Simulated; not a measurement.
# C5H5NO3: results and run times by method

C5H5NO3 (SMILES CC(=O)Oc1cnco1) has 14 atoms, and is taken here as neutral and with spin multiplicity 1. A run at the CCSD(T)/def2-SVP level (151 basis functions) took 50 s, on 4 threads of an Arm Neoverse V1.

Neighbour distances: C–O 1.20 to 1.38 Å, C–N 1.29 to 1.39 Å, C–C 1.37 to 1.50 Å, C–H 1.08 to 1.10 Å. Single points, computed with an electronic-structure code. Hardware for each run: 4 threads of an Arm Neoverse V1.

| Method | Basis | Energy (hartree) | Correlation energy (hartree) | Wall time | Notes |
| --- | --- | --- | --- | --- | --- |
| MP2 | def2-TZVPP (349 functions) | −473.13388 | −1.67504 | 12 s | 9 frozen orbitals |
| CCSD(T) | def2-SVP (151 functions) | −472.34777 | −1.43991 | 50 s | 9 frozen orbitals |

No cost ratio is given, since the runs differ in settings.

Another geometry was used too. Neighbour distances: C–O 1.20 to 1.36 Å, C–N 1.29 to 1.37 Å, C–C 1.36 to 1.50 Å, C–H 1.07 to 1.09 Å. Single point, run with an electronic-structure code. Settings: def2-SVP (151 functions); no search from other starts. r²SCAN-D4 took 2.0 s on 4 threads of an Arm Neoverse V1. Result: energy −473.35040 hartree.

The CCSD(T)/def2-SVP run was launched with `dft run input.yaml --threads 4 --pin off --max-ram 7830MiB --events-out events.jsonl --progress --plain --runs-dir runs`.

Times are wall-clock times, each measured once on a host shared with other jobs, which makes it rough. The program was a development build of December 2026, and later builds may differ in speed. Unless noted, its times include a search for a lower state from other starts. The results hold for the settings shown, and need not be converged.
